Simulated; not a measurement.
# Timings for Rb3F3: PBE, CCSD(T) and more

Rb3F3 has 6 atoms, and is taken here with a charge of +1 and with spin multiplicity 2. A run at the CCSD(T)/def2-SVP level (114 basis functions) needed 3.4 min, on 4 threads of an Arm Neoverse V1, building on an earlier run. Every run below took under five minutes.

Neighbour distances: Rb–Rb 3.83 to 5.04 Å, Rb–F 2.44 to 2.78 Å. Single points, run with an electronic-structure code. Settings: unrestricted; no search from other starts; core potential; started from an earlier run. Each one ran with 4 threads of an Arm Neoverse V1.
- PBE-D4 (def2-TZVP, 192 functions): 25 s; energy −371.64066 hartree
- r²SCAN-D4 (def2-TZVP, 192 functions): 39 s; energy −371.84427 hartree
- PBE0-D4 (def2-TZVP, 192 functions): 24 s; energy −371.60674 hartree
- CCSD(T) (def2-SVP, 114 functions; 3 frozen orbitals): 3.4 min; energy −370.16500 hartree, correlation energy −0.73818 hartree

No ratio to PBE-D4/def2-TZVP is drawn for r²SCAN-D4/def2-TZVP, PBE0-D4/def2-TZVP or CCSD(T)/def2-SVP, because of different settings or a start from an earlier run. The T1 diagnostic reaches 0.091, so coupled cluster is less dependable here than usual.

The CCSD(T)/def2-SVP run was launched with `dft run in.yaml --threads 4 --pin off --events-out ev --progress --plain --max-ram 3916MiB`.

Each time is the wall time of a single run on a shared host, where other jobs can slow it. The program was a development build of December 2026, and later builds may differ in speed. The results hold for the settings shown, and need not be converged.
